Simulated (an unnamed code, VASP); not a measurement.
# CuHg3 at 2 levels of theory: results, times and hardware

The system is a crystal of composition CuHg3. A relaxation of cell and atoms at the r²SCAN level (4 atoms, 6×6×6 k mesh) took 69 s in the unnamed code, on 1 thread of a virtual AMD Turin (Zen 5).

Starting cell: 4 atoms, space group Pm-3m, edges of 3.951 Å, angles of 90°, 15.42 Å³ per atom. Relaxation of cell and atoms, run with the unnamed code. Settings: plane waves to 500 eV with PAW; a 6×6×6 k mesh; no spin polarisation. r²SCAN took 69 s on 1 thread of a virtual AMD Turin (Zen 5). Result: relaxed volume 19.96 Å³/atom, no gap.

Starting cell: 4 atoms, space group Pm-3m, edges of 4.541 Å, angles of 90°, 23.41 Å³ per atom. Relaxation of cell and atoms, run with VASP 6.6.1. Settings: plane waves to 600 eV with PAW (Cu, Hg); a 10×10×10 k mesh; no spin polarisation; PBE with 1 MPI rank on an AMD EPYC (Zen 5). Result: relaxed volume 21.05 Å³/atom, no gap.

The r²SCAN run was launched with `dft run input.yaml --threads 1 --pin off --max-ram 2560MiB --backend cpu --events-out ev --progress --plain --runs-dir out`.

Each time is the wall time of a single run on a shared host, where other jobs can slow it. The unnamed code was a development build of December 2026, and later builds may differ in speed. Results belong to these settings; their convergence is not shown here.
